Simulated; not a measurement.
# What PBE and PBE0 cost for B13P13H30

B13P13H30 has 56 atoms, and is taken here with a charge of +1 and with spin multiplicity 2. A run at the PBE0-D4/def2-SVP level (566 basis functions) needed 20 s, on one NVIDIA H100 GPU and 2 threads of an AMD EPYC 7R13 (Zen 3). Every run below took under a minute.

Neighbour distances: B–P 1.94 to 2.00 Å, P–H 1.42 to 1.43 Å, B–H 1.21 to 1.22 Å. Single points, run with an electronic-structure code. Settings: def2-SVP (566 functions); unrestricted; no search from other starts; density fitting. Hardware for each run: one NVIDIA H100 GPU and 2 threads of an AMD EPYC 7R13 (Zen 3).

| Method | Energy (hartree) | Wall time | Notes |
| --- | --- | --- | --- |
| PBE-D4 | −4774.86684 | 17 s | started from an earlier run |
| PBE0-D4 | −4775.38019 | 20 s |  |

No ratio is drawn from the two times, since the runs differ in settings.

The PBE0-D4 run was launched with `dft run in.yaml --threads 2 --pin off --events-out ev --progress --plain --max-ram 22528MiB --backend cuda --devices 0, --max-vram 18GiB`.

Times are wall-clock times, each measured once on a host shared with other jobs, which makes it rough. Other jobs may have used the GPU too. The times of the program are those of a development build of December 2026. The results hold for the settings shown, and need not be converged.
